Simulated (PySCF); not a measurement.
# C4H6F4O2: results and run times by method

C4H6F4O2 (SMILES CCOC(F)OC(F)(F)F) has 16 atoms, and is taken here as neutral and with spin multiplicity 1. An NMR calculation at the HSE06/6-31++G** level (216 basis functions) needed 71 s in PySCF, on 1 thread of an Arm Neoverse V1. Every run below took under five minutes.

Neighbour distances: C–F 1.32 to 1.36 Å, C–O 1.33 to 1.43 Å, C–C 1.52 Å, C–H 1.09 to 1.11 Å. NMR calculations, computed with PySCF 2.14.0 (with in-house routines). Settings: density fitting. Each one ran with 1 thread of an Arm Neoverse V1.

| Method | Basis | Mean C shielding (ppm) | Mean H shielding (ppm) | HOMO–LUMO gap (eV) | Wall time | Notes |
| --- | --- | --- | --- | --- | --- | --- |
| OPBE | 6-311G** (216 functions) | 108.8 | 28.87 | 7.98 | 48 s |  |
| HSE06 | 6-31++G** (216 functions) | 115.6 | 28.65 | 8.31 | 71 s |  |
| PBE0 | pcSseg-1 (200 functions) | 101.7 | 28.58 | 10.35 | 31 s | also field gradients |

No ratio to OPBE/6-311G** is drawn for HSE06/6-31++G** or PBE0/pcSseg-1, since the runs differ in settings.

Each time is the wall time of a single run on a shared host, where other jobs can slow it. The results hold for the settings shown, and need not be converged.
